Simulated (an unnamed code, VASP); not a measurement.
# RuAs: results and run times by method

The system is a crystal of composition RuAs. A run at the HSE06 level (2 atoms, 4×4×4 k mesh) took 5.8 min in VASP, with 1 MPI rank on an Intel Xeon Platinum 8481C (Sapphire Rapids).

Cell: 2 atoms, space group Fm-3m, edges of 3.565 Å, angles of 60°, 16.02 Å³ per atom. Single points, computed with VASP 6.6.1. Settings: a 12×12×12 k mesh; no spin polarisation.
- LDA (plane waves to 500 eV with PAW (As, Ru_pv)): 29 s with 1 MPI rank on an Intel Xeon Platinum 8481C (Sapphire Rapids); no gap, pressure −6.8 GPa
- RPBE (plane waves to 500 eV with PAW (As, Ru_pv)): 26 s with 1 MPI rank on an AMD EPYC (Zen 5); no gap, pressure 6.2 GPa
- r²SCAN+U (plane waves to 550 eV with PAW (As, Ru_pv); U = 4 eV on Ru; also fields on a grid): 2.1 min with 1 MPI rank on an AMD EPYC (Zen 5); no gap, pressure 1.0 GPa

No ratio to LDA is drawn for r²SCAN+U, since the runs differ in hardware and settings. The time of r²SCAN+U includes a first step with PBE, which took 25 s.

Starting cell: 4 atoms, space group Fm-3m, edges of 6.465 Å, angles of 33.6°, 18.38 Å³ per atom. Relaxation of cell and atoms, run with the unnamed code. Further output: DOS, Bader charges, populations and fields on a grid. Settings: plane waves to 500 eV with PAW; a 6×6×6 k mesh; spin-polarised; symmetry off; started from an earlier run; r²SCAN+U (U = 3.52 eV on Ru). Result: relaxed volume 18.01 Å³/atom, no gap, net moment 3.83 μB.

Another cell: 2 atoms, space group Fm-3m, edges of 3.749 Å, angles of 60°, 18.63 Å³ per atom. Single points, computed with VASP 6.6.1. Settings: no spin polarisation.
- PBE (plane waves to 500 eV with PAW (As, Ru_pv); 6×6×6 mesh): 7.5 s with 1 MPI rank on an AMD EPYC (Zen 5); no gap, pressure −15.5 GPa
- HSE06 (plane waves to 400 eV with PAW (As, Ru_pv); 4×4×4 mesh): 5.8 min with 1 MPI rank on an Intel Xeon Platinum 8481C (Sapphire Rapids); no gap, pressure −22.3 GPa

No cost ratio is given, since the runs differ in hardware and settings. The time of HSE06 includes a first step with PBE, which took 4.4 s.

Each step of the HSE06 run was launched with `mpirun -np 1 vasp_std > vasp.out`.

Times are wall-clock times, each measured once on a shared host, where other jobs can slow it. The unnamed code was a development build of December 2026. The 4×4×4 mesh is coarse, and a denser one would cost more. The results hold for the settings shown, and need not be converged.
